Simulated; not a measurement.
# SiH2Cl3F at 12 levels of theory: results, times and hardware

SiH2Cl3F has 7 atoms, and is taken here as neutral and with spin multiplicity 1. A run at the CCSD(T)/def2-TZVPP level (227 basis functions) took 67 s, on 4 threads of an Intel Xeon Platinum 8259CL (Cascade Lake). Every run below took under five minutes.

Neighbour distances: Si–Cl 2.02 to 2.05 Å, Si–H 1.47 Å, F–H 0.93 Å. No bond of normal length joins SiHCl3 and HF, which come within 2.35 Å. The geometry need not be a minimum. Single points, run with an electronic-structure code. Each one ran with 4 threads of an Intel Xeon Platinum 8259CL (Cascade Lake).

| Method | Basis | Energy (hartree) | Correlation energy (hartree) | HOMO–LUMO gap (eV) | Wall time | Notes |
| --- | --- | --- | --- | --- | --- | --- |
| BLYP-D4 | def2-TZVPP (227 functions) | −1771.38737 | – | – | 1.9 s |  |
| PBE-D4 | def2-TZVPP (227 functions) | −1770.59415 | – | – | 1.8 s |  |
| B97M-V | def2-TZVPP (227 functions) | −1770.92878 | – | – | 5.5 s |  |
| r²SCAN-D4 | def2-TZVPP (227 functions) | −1771.24245 | – | – | 3.3 s |  |
| HF | STO-3G (43 functions) | −1748.64975 | – | – | 0.20 s |  |
| B3LYP-D4 | def2-TZVPP (227 functions) | −1771.47236 | – | – | 2.8 s |  |
| PBE0-D4 | def2-TZVPP (227 functions) | −1770.73362 | – | 9.34 | 3.3 s |  |
| ωB97M-V | def2-TZVPP (227 functions) | −1771.28619 | – | – | 6.5 s |  |
| B2PLYP | def2-TZVPP (227 functions) | −1770.83576 | – | – | 4.4 s | 21 frozen orbitals |
| MP2 | def2-QZVPP (397 functions) | −1769.39550 | −1.05198 | – | 16 s | 21 frozen orbitals |
| RPA@PBE | def2-TZVPP (227 functions) | −1769.76580 | −1.53644 | – | 3.4 s | 21 frozen orbitals |
| CCSD(T) | def2-TZVPP (227 functions) | −1769.34035 | −1.04880 | – | 67 s | 21 frozen orbitals |

On like hardware and at like settings, B2PLYP/def2-TZVPP took about 2.5 times as long as PBE-D4/def2-TZVPP, RPA@PBE/def2-TZVPP about 1.9 times and CCSD(T)/def2-TZVPP about 38 times. No ratio to PBE-D4/def2-TZVPP is drawn for MP2/def2-QZVPP, since the runs differ in settings.

The CCSD(T)/def2-TZVPP run was launched with `dft run in.yaml --threads 4 --pin off --events-out ev --progress --plain --max-ram 9574MiB`.

Each time is the wall time of a single run on a shared host, where other jobs can slow it. The program was a development build of December 2026, and later builds may differ in speed. Unless noted, its times include a search for a lower state from other starts. The results hold for the settings shown, and need not be converged.
